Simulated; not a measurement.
# What HF and r²SCAN cost for C2HGeTe

C2HGeTe (SMILES [CH]1=[C]2[Te][Ge]12) has 5 atoms, and is taken here as neutral and with spin multiplicity 2. A run at the r²SCAN-D4/def2-SVP level (91 basis functions) took 1.5 s, on 2 threads of an Intel Xeon 6975P-C (Granite Rapids). Every run below took under ten seconds.

Neighbour distances include: Ge–Te 2.58 Å, C–Te 2.12 Å, Ge–C 2.01 to 2.35 Å, C–C 1.30 Å. Single points, run with an electronic-structure code. Settings: unrestricted. Each one ran with 2 threads of an Intel Xeon 6975P-C (Granite Rapids).

| Method | Basis | Energy (hartree) | Wall time | Notes |
| --- | --- | --- | --- | --- |
| r²SCAN-D4 | def2-SVP (91 functions) | −2421.47602 | 1.5 s | no search from other starts; core potential |
| HF | STO-3G (56 functions) | −8674.16010 | 1.3 s |  |

No cost ratio is given, since the runs differ in settings. ⟨S²⟩ of the unrestricted determinant reaches 1.22, against 0.75 for a pure spin state.

The r²SCAN-D4/def2-SVP run was launched with `dft run input.yaml --threads 2 --pin off --max-ram 4350MiB --events-out events.jsonl --progress --plain --runs-dir runs`.

Each time is the wall time of a single run on a shared host, where other jobs can slow it. The program was a development build of December 2026, and later builds may differ in speed. Unless noted, its times include a search for a lower state from other starts. Results belong to these settings; their convergence is not shown here.
